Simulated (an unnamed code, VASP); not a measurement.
Timings for ScSi62: HSE06

The system is a supercell of composition ScSi62 with a charge of −1 per cell. A run at the HSE06 level (63 atoms, 1×1×1 shifted k mesh) needed 22 s in the unnamed code, on one NVIDIA GB200 GPU and 8 threads of an Arm Neoverse V2.

Cell: 63 atoms, edges of 10.866 Å, angles of 90°, 20.36 Å³ per atom. Single point with forces, populations and analysis of states, run with the unnamed code. Settings: plane waves to 420 eV with PAW; a 1×1×1 shifted k mesh; spin-polarised; symmetry off. HSE06 took 22 s on one NVIDIA GB200 GPU and 8 threads of an Arm Neoverse V2. Result: largest force 0.206 eV/Å.

At one k point in this cell, the results of HSE06 may be off.

Cell: 63 atoms, edges of 10.866 Å, angles of 90°, 20.36 Å³ per atom. Its atoms' positions may differ from those above. Single point with forces and stress, computed with VASP 6.6.1. Settings: plane waves to 400 eV with PAW (Sc_sv, Si); a 1×1×1 shifted k mesh; no spin polarisation; symmetry off. PBEsol result: no gap, largest force 0.504 eV/Å.

The forces show that the atoms are well away from equilibrium. A busy host probably lengthened the run of PBEsol.

The HSE06 run was launched with:
    dft run in.yaml --threads 8 --pin off --max-ram 118750MiB --runs-dir r --events-out ev --progress --plain --backend cuda --devices 0, --max-vram 170GiB

Each time is the wall time of a single run on a shared host, where other jobs can slow it. Other jobs may have used the GPU too. The times of the unnamed code are those of a development build of December 2026. With spin, its times can include a search for a lower state. The 1×1×1 mesh is coarse, and a denser one would cost more. The results hold for the settings shown, and need not be converged.
